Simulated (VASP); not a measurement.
# Timings for RaRh: LDA, r²SCAN and more

The system is a crystal of composition RaRh. A run at the r²SCAN level (2 atoms, 8×8×8 k mesh) finished in 1.9 min in VASP, with 1 MPI rank on an AMD EPYC (Zen 5). Every run below took under five minutes.

Cell: 2 atoms, space group Pm-3m, edges of 3.993 Å, angles of 90°, 31.83 Å³ per atom. Single points, run with VASP 6.6.1. Settings: an 8×8×8 k mesh; no spin polarisation.

| Method | Basis | Gap (eV) | Pressure (GPa) | Wall time | Hardware |
| --- | --- | --- | --- | --- | --- |
| LDA | PAW (Ra_sv, Rh_pv), 500 eV | none | −7.7 | 16 s | 1 MPI rank, Intel Xeon 6975P-C (Granite Rapids) |
| PBEsol | PAW (Ra_sv, Rh_pv), 500 eV | none | −6.2 | 16 s | 1 MPI rank, Intel Xeon 6975P-C (Granite Rapids) |
| r²SCAN | PAW (Ra_sv, Rh_pv), 550 eV | none | −4.0 | 1.9 min | 1 MPI rank, AMD EPYC (Zen 5) |

No ratio to LDA is drawn for r²SCAN, since the runs differ in hardware and settings. The time of r²SCAN includes a first step with PBE, which took 28 s.

Each step of the r²SCAN run was launched with `mpirun -np 1 vasp_std > vasp.out`.

Each time is the wall time of a single run on a shared host, where other jobs can slow it. Results belong to these settings; their convergence is not shown here.
